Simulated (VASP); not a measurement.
# TaTeI: results and run times by method

The system is a crystal of composition TaTeI. A relaxation of cell and atoms at the TPSS level (3 atoms, 6×6×7 k mesh) needed 17 min in VASP, with 1 MPI rank on an Intel Xeon 6975P-C (Granite Rapids).

Starting cell: 3 atoms, space group P-6m2, edges of 4.767, 4.767 and 4.587 Å, angles of 90°, 90° and 120°, 30.09 Å³ per atom. Relaxation of cell and atoms, run with VASP 6.6.1. Settings: plane waves to 600 eV with PAW (I, Ta_pv, Te); a 7×7×6 k mesh; no spin polarisation. PBE took 7.3 min with 1 MPI rank on an Intel Xeon Platinum 8375C (Ice Lake). Result: relaxed volume 25.65 Å³/atom, no gap.

Starting cell: 3 atoms, space group P-6m2, edges of 5.208, 5.208 and 4.177 Å, angles of 90°, 90° and 120°, 32.71 Å³ per atom. Relaxation of cell and atoms, run with VASP 6.6.1. Settings: plane waves to 600 eV with PAW (I, Ta_pv, Te); a 6×6×7 k mesh; no spin polarisation. TPSS took 17 min with 1 MPI rank on an Intel Xeon 6975P-C (Granite Rapids). Result: relaxed volume 24.15 Å³/atom, no gap.

The TPSS run was launched with `mpirun -np 1 vasp_std > vasp.out`.

Times are wall-clock times, each measured once on a host shared with other jobs, which makes it rough. The results hold for the settings shown, and need not be converged.
